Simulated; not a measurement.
# Timings for Li8H8: PBE, CCSD(T) and more

Li8H8 has 16 atoms, and is taken here with a charge of −1 and with spin multiplicity 2. A run at the CCSD(T)/def2-SVPD level (160 basis functions) took 9.1 min, on 4 threads of an Arm Neoverse V1, building on an earlier run. Every run below took under ten minutes.

Neighbour distances: Li–Li 2.48 to 3.20 Å, Li–H 1.77 to 1.98 Å. Single points, computed with an electronic-structure code. Settings: unrestricted; no search from other starts. Hardware for each run: 4 threads of an Arm Neoverse V1.

| Method | Basis | Energy (hartree) | Correlation energy (hartree) | Wall time | Notes |
| --- | --- | --- | --- | --- | --- |
| BLYP-D4 | def2-TZVPD (208 functions) | −65.10176 | – | 7.5 s | started from an earlier run |
| PBE-D4 | def2-TZVPD (208 functions) | −64.91986 | – | 6.0 s | started from an earlier run |
| r²SCAN-D4 | def2-TZVPD (208 functions) | −65.07524 | – | 14 s | started from an earlier run; also forces |
| HF | STO-3G (48 functions) | −63.32048 | – | 0.20 s |  |
| HSE06-D4 | def2-TZVPD (208 functions) | −64.95413 | – | 9.5 s | started from an earlier run |
| PBE0-D4 | def2-TZVPD (208 functions) | −64.96662 | – | 8.5 s | started from an earlier run |
| r²SCANh-D4 | def2-TZVPD (208 functions) | −65.07459 | – | 14 s | started from an earlier run |
| PBE-QIDH | def2-TZVPD (208 functions) | −64.97024 | – | 11 s | no frozen orbitals; started from an earlier run |
| MP2 | def2-TZVPD (208 functions) | −64.83781 | −0.46879 | 4.7 s | no frozen orbitals; started from an earlier run |
| RPA@PBE | def2-TZVPD (208 functions) | −65.38605 | −1.05884 | 15 s | no frozen orbitals; started from an earlier run |
| CCSD(T) | def2-SVPD (160 functions) | −64.64496 | −0.32560 | 9.1 min | no frozen orbitals; started from an earlier run |

No ratio to PBE-D4/def2-TZVPD is drawn for the higher levels, because of different settings or a start from an earlier run. The highest filled level lies above zero in at least one run, where the extra charge is then held only by the finite basis.

The CCSD(T)/def2-SVPD run was launched with `dft run in.yaml --threads 4 --pin off --events-out ev --progress --plain --max-ram 3916MiB`.

Times are wall-clock times, each measured once on a shared host, where other jobs can slow it. The times of the program are those of a development build of December 2026. The results hold for the settings shown, and need not be converged.
